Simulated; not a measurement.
# The cost of calculations on CH3ClMg

CH3ClMg has 6 atoms, and is taken here with a charge of +1 and with spin multiplicity 2. A run at the CCSD(T)/def2-TZVPP level (147 basis functions) needed 32 s, on 4 threads of an Arm Neoverse V2.

Neighbour distances: Mg–Cl 2.19 Å, Mg–C 2.07 Å, C–H 1.09 Å. Single points, run with an electronic-structure code. Settings: unrestricted. Hardware for each run: 4 threads of an Arm Neoverse V2.

| Method | Basis | Energy (hartree) | Correlation energy (hartree) | Wall time | Notes |
| --- | --- | --- | --- | --- | --- |
| PBE-D4 | def2-TZVPP (147 functions) | −699.56404 | – | 3.2 min |  |
| r²SCAN-D4 | def2-TZVPP (147 functions) | −699.85281 | – | 2.7 min |  |
| B3LYP-D4 | def2-TZVPP (147 functions) | −699.97386 | – | 2.1 min |  |
| PBE0-D4 | def2-TZVPP (147 functions) | −699.62151 | – | 4.8 s |  |
| ωB97M-V | def2-TZVPP (147 functions) | −699.86043 | – | 6.5 s |  |
| B2PLYP | def2-TZVPP (147 functions) | −699.69293 | – | 3.2 s | 7 frozen orbitals |
| MP2 | def2-QZVPP (280 functions) | −699.12445 | −0.59465 | 10 s | 7 frozen orbitals |
| CCSD(T) | def2-TZVPP (147 functions) | −699.08836 | −0.58335 | 32 s | 7 frozen orbitals |

No ratio to PBE-D4/def2-TZVPP is drawn for the higher levels, because of different settings or searches for a lower state.

The CCSD(T)/def2-TZVPP run was launched with `dft run in.yaml --threads 4 --pin off --events-out ev --progress --plain --max-ram 10444MiB`.

Each time is the wall time of a single run on a host shared with other jobs, which makes it rough. The program was a development build of December 2026, and later builds may differ in speed. Unless noted, its times include a search for a lower state from other starts. The results hold for the settings shown, and need not be converged.
